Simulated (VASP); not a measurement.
# UPS: results and run times by method

The system is a crystal of composition UPS. A run at the HSE06 level (6 atoms, 3×3×1 k mesh) finished in 10 min in VASP, with 1 MPI rank on an Intel Xeon Platinum 8488C (Sapphire Rapids).

Cell: 6 atoms, space group P4/nmm, edges of 3.825, 3.825 and 8.007 Å, angles of 90°, 19.53 Å³ per atom. Single point with forces, stress and populations, computed with VASP 6.6.1. Settings: plane waves to 400 eV with PAW (P, S, U); a 3×3×1 k mesh; spin-polarised. HSE06 took 10 min with 1 MPI rank on an Intel Xeon Platinum 8488C (Sapphire Rapids). Result: no gap, pressure −1.3 GPa, largest force 0.959 eV/Å, net moment 4.00 μB.

The forces show that the atoms are well away from equilibrium. The time of HSE06 includes a first step with PBE, which took 37 s. A busy host probably lengthened the run of HSE06.

Another cell: 6 atoms, space group P4/nmm, edges of 3.813, 3.813 and 7.981 Å, angles of 90°, 19.34 Å³ per atom. Single point with forces and stress, run with VASP 6.6.1. Settings: plane waves to 520 eV with PAW (P, S, U); a 5×5×3 k mesh; no spin polarisation. PBE+U (U = 6.6 eV on U) took 80 s with 1 MPI rank on an Intel Xeon Platinum 8559C (Emerald Rapids). Result: no gap, pressure 0.6 GPa, largest force 0.767 eV/Å.

The forces show that the atoms are well away from equilibrium.

Each step of the HSE06 run was launched with `mpirun -np 1 vasp_std > vasp.out`.

Times are wall-clock times, each measured once on a shared host, where other jobs can slow it. The 3×3×1 mesh is coarse, and a denser one would cost more. Some runs may not have reached the lowest state. Results belong to these settings; their convergence is not shown here.
